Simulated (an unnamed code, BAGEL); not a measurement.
# How long does r²SCAN take for CH5GeS?

CH5GeS (SMILES C[S][GeH2-]) has 8 atoms, and is taken here with a charge of −1 and with spin multiplicity 3, which need not be its ground state. A run at the r²SCAN-D4/def2-SVPD level (125 basis functions) finished in 5.7 s in the unnamed code, on 2 threads of an Arm Neoverse V1. Every run below took under ten seconds.

Neighbour distances: Ge–S 2.37 Å, C–S 1.80 Å, Ge–H 1.71 to 1.72 Å, C–H 1.09 Å. Single point, run with the unnamed code. Settings: def2-SVPD (125 functions); unrestricted; no search from other starts. r²SCAN-D4 took 5.7 s on 2 threads of an Arm Neoverse V1. Result: energy −2515.75151 hartree.

Another geometry was used too. Neighbour distances: Ge–S 2.37 Å, C–S 1.81 Å, Ge–H 1.66 to 1.71 Å, C–H 1.09 Å. Single point, computed with BAGEL 1.2.2. Settings: 6-31G* (74 functions); restricted open-shell; density fitting with qzvpp-jkfit. HF took 5.7 s on 1 thread of an Arm Neoverse V1. Result: energy −2513.24306 hartree.

The r²SCAN-D4/def2-SVPD run was launched with `dft run input.yaml --threads 2 --pin off --max-ram 4350MiB --events-out events.jsonl --progress --plain --runs-dir runs`.

Each time is the wall time of a single run on a shared host, where other jobs can slow it. The times of the unnamed code are those of a development build of December 2026. The results hold for the settings shown, and need not be converged.
